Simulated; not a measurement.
# How long does HSE06 take for TiO2?

The system is a periodic cell of composition TiO2. A run at the HSE06 level (108 atoms, 1×1×1 shifted k mesh) finished in 79 s, on one NVIDIA GB300 GPU and 8 threads of an Arm Neoverse V2.

Cell: 108 atoms, space group I4_1/amd, edges of 11.311, 11.311 and 9.548 Å, angles of 90°, 11.31 Å³ per atom. Single points with forces, populations and analysis of states, computed with an electronic-structure code. Settings: a 1×1×1 shifted k mesh; no spin polarisation; symmetry off.

| Method | Basis | Gap (eV) | Largest force (eV/Å) | Wall time | Hardware |
| --- | --- | --- | --- | --- | --- |
| PBE | PAW, 420 eV | 2.58 | 0.110 | 48 s | 1 × NVIDIA H100 + 2 threads, AMD EPYC 7R13 (Zen 3) |
| r²SCAN | PAW, 500 eV | 2.95 | 0.022 | 22 s | 1 × NVIDIA GB300 + 8 threads, Arm Neoverse V2 |
| HSE06 | PAW, 420 eV | 4.08 | 0.138 | 79 s | 1 × NVIDIA GB300 + 8 threads, Arm Neoverse V2 |

No ratio to PBE is drawn for r²SCAN or HSE06, since the runs differ in hardware or settings. From PBE to HSE06 the gap goes from 2.58 to 4.08 eV.

The starting cell is the same as above. Relaxation of the atoms, run with an electronic-structure code. Further output: populations and analysis of states. Settings: plane waves to 420 eV with PAW; a 1×1×1 shifted k mesh; no spin polarisation; symmetry off. HSE06 took 2.5 min on one NVIDIA GB300 GPU and 8 threads of an Arm Neoverse V2. Result: gap 4.12 eV.

Times are wall-clock times, each measured once on a host shared with other jobs, which makes it rough. Other jobs may have used the GPU too. The times of the program are those of a development build of December 2026. Gaps are read on the k mesh, which can miss the band edges. The results hold for the settings shown, and need not be converged.
